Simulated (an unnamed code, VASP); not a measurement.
# The cost of calculations on Lu

The system is a crystal of composition Lu. A run at the HSE06 level (2 atoms, 5×5×3 k mesh) needed 2.2 min in the unnamed code, on 2 threads of an Intel Xeon at 2.5 GHz (Skylake/Cascade Lake).

Cell: 2 atoms, space group P6_3/mmc, edges of 3.503, 3.503 and 5.551 Å, angles of 90°, 90° and 120°, 29.50 Å³ per atom. Single points with forces and stress, run with the unnamed code. Settings: no spin polarisation.

| Method | Basis | k mesh | Gap (eV) | Pressure (GPa) | Wall time | Hardware | Notes |
| --- | --- | --- | --- | --- | --- | --- | --- |
| PBE | all-electron LAPW | 9×9×5 | none | −0.5 | 17 s | 1 thread, Arm Neoverse V2 | also bands on a path |
| PBEsol | all-electron LAPW | 9×9×5 | none | −3.0 | 19 s | 1 thread, Arm Neoverse V2 | also bands on a path |
| r²SCAN | PAW, 500 eV | 9×9×5 | none | −0.6 | 8.2 s | 2 threads, Intel Xeon Platinum 8488C (Sapphire Rapids) | also bands on a path and band characters |
| HSE06 | PAW, 420 eV | 5×5×3 | none | 2.4 | 2.2 min | 2 threads, Intel Xeon at 2.5 GHz (Skylake/Cascade Lake) | also DOS |
| PBE0 | PAW, 420 eV | 5×5×3 | none | 2.3 | 15 s | 2 threads, Intel Xeon 6975P-C (Granite Rapids) | also DOS |

No ratio to PBE is drawn for r²SCAN, HSE06 or PBE0, since the runs differ in hardware and settings.

The starting cell is the same as above. Relaxations of cell and atoms, run with VASP 6.6.1. Settings: plane waves to 600 eV with PAW (Lu); a 17×17×9 k mesh; no spin polarisation. Each one ran with 1 MPI rank on an AMD EPYC (Zen 5).

| Method | Relaxed volume (Å³/atom) | Gap (eV) |
| --- | --- | --- |
| PBE | 29.21 | none |
| r²SCAN | 29.22 | none |

The HSE06 run was launched with `dft run input.yaml --threads 2 --pin off --max-ram 5632MiB --backend cpu --events-out ev --progress --plain --runs-dir out`.

Each time is the wall time of a single run on a shared host, where other jobs can slow it. The times of the unnamed code are those of a development build of December 2026. Results belong to these settings; their convergence is not shown here.
